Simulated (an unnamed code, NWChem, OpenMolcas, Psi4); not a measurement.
The cost of calculations on CH2FNOSi

CH2FNOSi (SMILES O=C=N[SiH2]F) has 7 atoms, and is taken here as neutral and with spin multiplicity 1. A run at the CCSD(T)/cc-pVDZ level (84 basis functions) took 20 s in the unnamed code, on 1 thread of an Arm Neoverse V1.

Neighbour distances include: Si–F 1.59 Å, Si–N 1.69 Å, C–O 1.16 Å, C–N 1.19 Å. Single points, computed with the unnamed code. Settings: cc-pVDZ (84 functions). Each run used 1 thread of an Arm Neoverse V1.

Method   Energy (hartree)  Correlation energy (hartree)  HOMO–LUMO gap (eV)  Wall time  Notes
PBE      −558.28641        –                             6.38                5.7 s
SVWN5    −555.59925        –                             6.25                3.9 s
r²SCAN   −558.56850        –                             7.10                12 s
HF       −556.83381        –                             15.89               3.6 s
B3LYP    −558.73628        –                             8.28                6.9 s
PBE0     −558.31553        –                             8.76                7.2 s
ωB97M-V  −558.62854        –                             12.99               68 s
B2PLYP   −558.37387        –                             –                   11 s       9 frozen orbitals
MP2      −557.56930        −0.73550                      –                   3.3 s      9 frozen orbitals
RPA@PBE  −557.89353        −1.11315                      –                   9.9 s      9 frozen orbitals
CCSD(T)  −557.60910        −0.77529                      –                   20 s       9 frozen orbitals

On like hardware and at like settings, ωB97M-V took about 12 times as long as PBE, MP2 about 0.58 times and RPA@PBE about 1.7 times. A ratio under one can come from fewer iterations or a quieter host. No ratio to PBE is drawn for the other higher levels, because of different settings or possibly different loads on the hosts. MP2 gives 95 % of the correlation energy of CCSD(T).

The geometry is the same as above. Single points, computed with Psi4 1.11. Settings: cc-pVDZ (84 functions).

Method   Energy (hartree)  Correlation energy (hartree)  HOMO–LUMO gap (eV)  Dipole (D)  Hardware                                             Notes
PBE      −558.28641        –                             6.38                1.48        1 thread, Intel Xeon 6975P-C (Granite Rapids)
r²SCAN   −558.56848        –                             7.10                1.60        1 thread, Intel Xeon Platinum 8259CL (Cascade Lake)  also forces
HF       −556.83381        –                             15.89               2.01        1 thread, Intel Xeon 6975P-C (Granite Rapids)        also forces
B3LYP    −558.73627        –                             8.28                1.65        1 thread, Intel Xeon Platinum 8259CL (Cascade Lake)  also forces
B2PLYP   −558.37392        –                             –                   –           1 thread, Intel Xeon 6975P-C (Granite Rapids)        9 frozen orbitals; density fitting for correlation
MP2      −557.56930        −0.73550                      –                   –           1 thread, Intel Xeon 6975P-C (Granite Rapids)        9 frozen orbitals
MP3      −557.57064        −0.73683                      –                   –           1 thread, Intel Xeon 6975P-C (Granite Rapids)        9 frozen orbitals
CCSD(T)  −557.60910        −0.77529                      –                   –           1 thread, Intel Xeon 6975P-C (Granite Rapids)        9 frozen orbitals

MP2 gives 95 % of the correlation energy of CCSD(T).

The geometry is the same as above. Single points, run with OpenMolcas 26.06. Settings: cc-pVDZ (84 functions). Hardware for each run: 1 thread of an Intel Xeon Platinum 8259CL (Cascade Lake).

Method   Energy (hartree)  Correlation energy (hartree)  HOMO–LUMO gap (eV)  Dipole (D)  Notes
PBE      −558.28641        –                             6.38                1.48        also forces
r²SCAN   −558.56850        –                             7.10                1.60        also forces
HF       −556.83381        –                             15.89               2.01        also forces
B3LYP    −558.73628        –                             8.28                1.65        also forces
B2PLYP   −558.37387        –                             –                   –           9 frozen orbitals
MP2      −557.56930        −0.73550                      –                   –           9 frozen orbitals
CCSD(T)  −557.60910        −0.77529                      –                   –           9 frozen orbitals

MP2 gives 95 % of the correlation energy of CCSD(T).

The geometry is the same as above. Single points, computed with NWChem 7.3.0. Each one ran with 1 thread of an Intel Xeon 6975P-C (Granite Rapids).

Method  Basis                     Energy (hartree)  Correlation energy (hartree)  HOMO–LUMO gap (eV)  Dipole (D)  Notes
HF      def2-SVP (84 functions)   −556.52450        –                             16.12               2.01        also forces
PBE0    def2-SVP (84 functions)   −558.01629        –                             8.88                1.69        also forces
B2PLYP  6-311G** (110 functions)  −558.46790        –                             –                   –           9 frozen orbitals
MP2     def2-SVP (84 functions)   −557.25726        −0.73277                      –                   –           9 frozen orbitals; also forces

No ratio to HF/def2-SVP is drawn for PBE0/def2-SVP, B2PLYP/6-311G** or MP2/def2-SVP, since the runs differ in settings.

The CCSD(T)/cc-pVDZ (unnamed code) run was launched with:
    dft run input.yaml --threads 1 --pin off --max-ram 3480MiB --events-out events.jsonl --progress --plain --runs-dir runs

Times are wall-clock times, each measured once on a shared host, where other jobs can slow it. The unnamed code was a development build of December 2026, and later builds may differ in speed. Unless noted, its times include a search for a lower state from other starts. Results belong to these settings; their convergence is not shown here.
